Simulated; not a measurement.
# LaYH6: results and run times by method

The system is a crystal of composition LaYH6. A relaxation of cell and atoms at the r²SCAN+rVV10 level (8 atoms, 6×6×6 k mesh) took 30 s, on 4 threads of an Arm Neoverse V1.

Starting cell: 8 atoms, space group R-3m, edges of 4.459 Å, angles of 92.3°, 11.05 Å³ per atom. Relaxation of cell and atoms, run with an electronic-structure code. Settings: plane waves to 500 eV with PAW; a 6×6×6 k mesh; no spin polarisation. r²SCAN+rVV10 took 30 s on 4 threads of an Arm Neoverse V1. Result: relaxed volume 11.56 Å³/atom, gap 0.98 eV.

Starting cell: 8 atoms, edges of 4.454, 4.511 and 4.490 Å, angles of 93°, 93.1° and 93°, 11.23 Å³ per atom. Relaxation of cell and atoms, run with an electronic-structure code. Further output: fields on a grid. Settings: plane waves to 420 eV with PAW; a 4×4×4 k mesh; no spin polarisation. PBEsol took 36 s on 4 threads of an Arm Neoverse V1. Result: relaxed volume 9.58 Å³/atom, gap 0.42 eV.

The r²SCAN+rVV10 run was launched with `dft run input.yaml --threads 4 --pin off --max-ram 4608MiB --backend cpu --events-out ev --progress --plain --runs-dir out`.

Times are wall-clock times, each measured once on a host shared with other jobs, which makes it rough. The times of the program are those of a development build of December 2026. Gaps are read on the k mesh, which can miss the band edges. The results hold for the settings shown, and need not be converged.
